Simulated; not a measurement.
# The cost of calculations on C2H6ClFGe

C2H6ClFGe (SMILES [CH3][Ge]([CH3])([F])[Cl]) has 11 atoms, and is taken here as neutral and with spin multiplicity 3, which need not be its ground state. A run at the PBE0/def2-SVPD level (176 basis functions) took 28 s, on 2 threads of an Arm Neoverse V1.

Neighbour distances: Ge–Cl 2.18 Å, Ge–F 1.75 Å, Ge–C 1.94 Å, C–H 1.10 Å. Single point, run with an electronic-structure code. Settings: def2-SVPD (176 functions); unrestricted. PBE0 took 28 s on 2 threads of an Arm Neoverse V1. Result: energy −2715.59841 hartree.

Another geometry was used too. Neighbour distances: Ge–Cl 2.11 Å, Ge–F 1.78 Å, Ge–C 1.99 Å, C–H 1.08 to 1.09 Å. Single point, computed with an electronic-structure code. Settings: def2-SVP (122 functions); unrestricted; no search from other starts. r²SCAN-D4 took 5.4 s on 2 threads of an Arm Neoverse V1. Result: energy −2716.05835 hartree.

The PBE0/def2-SVPD run was launched with `dft run input.yaml --threads 2 --pin off --max-ram 4350MiB --events-out events.jsonl --progress --plain --runs-dir runs`.

Times are wall-clock times, each measured once on a host shared with other jobs, which makes it rough. The times of the program are those of a development build of December 2026. Unless noted, its times include a search for a lower state from other starts. The results hold for the settings shown, and need not be converged.
